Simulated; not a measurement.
# How long does HSE06 take for NiSi53?

The system is a supercell of composition NiSi53. A run at the HSE06 level (54 atoms, 1×1×1 shifted k mesh) needed 2.1 min, on 8 threads of an AMD EPYC 7R43 (Zen 3), building on an earlier run.

Cell: 54 atoms, edges of 11.603 Å, angles of 60°, 20.46 Å³ per atom. Single points with forces, computed with an electronic-structure code. Settings: no spin polarisation. Hardware for each run: 8 threads of an AMD EPYC 7R43 (Zen 3).

| Method | Basis | k mesh | Gap (eV) | Largest force (eV/Å) | Wall time | Notes |
| --- | --- | --- | --- | --- | --- | --- |
| PBE | PAW (an earlier set), 420 eV | 2×2×2 shifted | 0.15 | 0.018 | 19 s | started from an earlier run; also populations and analysis of states |
| r²SCAN | PAW (an earlier set), 500 eV | 2×2×2 shifted | 0.14 | 0.023 | 40 s |  |
| HSE06 | PAW (an earlier set), 420 eV | 1×1×1 shifted | – | 1.196 | 2.1 min | started from an earlier run; also populations and analysis of states |

No ratio to PBE is drawn for r²SCAN or HSE06, since the runs differ in settings. At one k point in this cell, the results of HSE06 may be off.

The HSE06 run was launched with `dft run input.yaml --threads 8 --pin off --max-ram 18841MiB --backend cpu --events-out ev --progress --plain --runs-dir out`.

Each time is the wall time of a single run on a shared host, where other jobs can slow it. The program was a development build of December 2026, and later builds may differ in speed. Gaps lie between the cell's highest filled and lowest empty level on the k mesh. Results belong to these settings; their convergence is not shown here.
